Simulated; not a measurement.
What r²SCAN and CCSD(T) cost for C2H9BrSi3

C2H9BrSi3 (SMILES C=C[SiH]([SiH3])[SiH2]Br) has 15 atoms, and is taken here as neutral and with spin multiplicity 1. A run at the CCSD(T)/def2-SVP level (159 basis functions) needed 3.2 min, on 2 threads of an AMD EPYC (Zen 3). Every run below took under five minutes.

Neighbour distances include: Si–Br 2.26 Å, Si–Si 2.35 to 2.36 Å, Si–C 1.88 Å, C–C 1.35 Å. Single points, run with an electronic-structure code. Hardware for each run: 2 threads of an AMD EPYC (Zen 3).

Method   Basis                       Energy (hartree)  Correlation energy (hartree)  Wall time  Notes
MP2      def2-TZVPP (362 functions)  −3521.24622       −0.97086                      79 s       26 frozen orbitals
CCSD(T)  def2-SVP (159 functions)    −3520.46670       −0.90111                      3.2 min    26 frozen orbitals

No ratio is drawn from the two times, since the runs differ in settings.

Another geometry was used too. Neighbour distances include: Si–Br 2.24 Å, Si–Si 2.33 Å, Si–C 1.89 Å, C–C 1.33 Å. Single point, computed with an electronic-structure code. Settings: def2-SVP (159 functions); no search from other starts. r²SCAN-D4 took 11 s on 2 threads of an AMD EPYC (Zen 3). Result: energy −3523.49296 hartree, HOMO–LUMO gap 5.20 eV.

The CCSD(T)/def2-SVP run was launched with:
    dft run input.yaml --threads 2 --pin off --max-ram 5220MiB --events-out events.jsonl --progress --plain --runs-dir runs

Each time is the wall time of a single run on a shared host, where other jobs can slow it. The program was a development build of December 2026, and later builds may differ in speed. Unless noted, its times include a search for a lower state from other starts. Results belong to these settings; their convergence is not shown here.
